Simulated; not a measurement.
Si4H12O5: results and run times by method

Si4H12O5 has 21 atoms, and is taken here as neutral and with spin multiplicity 1. A run at the CCSD(T)/def2-TZVPP level (491 basis functions) took 54 s, on one NVIDIA H100 GPU and 4 threads of an AMD EPYC 7R13 (Zen 3). Every run below took under a minute.

Neighbour distances: Si–O 1.64 to 2.05 Å, Si–H 1.48 to 1.51 Å, O–H 0.96 Å. The geometry need not be a minimum. Single points, run with an electronic-structure code.

Method     Basis                       Energy (hartree)  Correlation energy (hartree)  HOMO–LUMO gap (eV)  Wall time  Hardware                                            Notes
LDA        def2-TZVPP (491 functions)  −1534.44153       –                             –                   4.3 s      1 × NVIDIA H100 + 4 threads, AMD EPYC 7R13 (Zen 3)
PBE-D4     def2-TZVPP (491 functions)  −1540.81694       –                             –                   4.9 s      1 × NVIDIA H100 + 4 threads, AMD EPYC 7R13 (Zen 3)
B97M-V     def2-TZVPP (491 functions)  −1541.42147       –                             –                   6.5 s      1 × NVIDIA H100 + 4 threads, AMD EPYC 7R13 (Zen 3)
r²SCAN-D4  def2-TZVPP (491 functions)  −1541.54862       –                             –                   5.5 s      1 × NVIDIA H100 + 4 threads, AMD EPYC 7R13 (Zen 3)
HF         STO-3G (73 functions)       −1518.75670       –                             –                   0.60 s     4 threads, AMD EPYC 7R13 (Zen 3)
B3LYP-D4   def2-TZVPP (491 functions)  −1541.95372       –                             –                   3.5 s      1 × NVIDIA H100 + 4 threads, AMD EPYC 7R13 (Zen 3)
PBE0-D4    def2-TZVPP (491 functions)  −1540.94359       –                             8.02                6.5 s      1 × NVIDIA H100 + 4 threads, AMD EPYC 7R13 (Zen 3)
ωB97M-V    def2-TZVPP (491 functions)  −1541.62976       –                             –                   11 s       1 × NVIDIA H100 + 4 threads, AMD EPYC 7R13 (Zen 3)
PBE-QIDH   def2-TZVPP (491 functions)  −1540.55629       –                             –                   6.5 s      1 × NVIDIA H100 + 4 threads, AMD EPYC 7R13 (Zen 3)  25 frozen orbitals
MP2        def2-QZVPP (925 functions)  −1539.48104       −1.85372                      –                   7.0 s      1 × NVIDIA H100 + 4 threads, AMD EPYC 7R13 (Zen 3)  25 frozen orbitals
RPA@PBE    def2-TZVPP (491 functions)  −1540.23094       −2.79673                      –                   8.5 s      1 × NVIDIA H100 + 4 threads, AMD EPYC 7R13 (Zen 3)  25 frozen orbitals
CCSD(T)    def2-TZVPP (491 functions)  −1539.41803       −1.84726                      –                   54 s       1 × NVIDIA H100 + 4 threads, AMD EPYC 7R13 (Zen 3)  25 frozen orbitals

No ratio to PBE-D4/def2-TZVPP is drawn for the higher levels, because of different settings or a GPU on a shared host.

The CCSD(T)/def2-TZVPP run was launched with:
    dft run in.yaml --threads 4 --pin off --events-out ev --progress --plain --max-ram 66560MiB --backend cuda --devices 0, --max-vram 37GiB

Each time is the wall time of a single run on a shared host, where other jobs can slow it. Other jobs may have used the GPU too. The program was a development build of December 2026, and later builds may differ in speed. Unless noted, its times include a search for a lower state from other starts. Results belong to these settings; their convergence is not shown here.
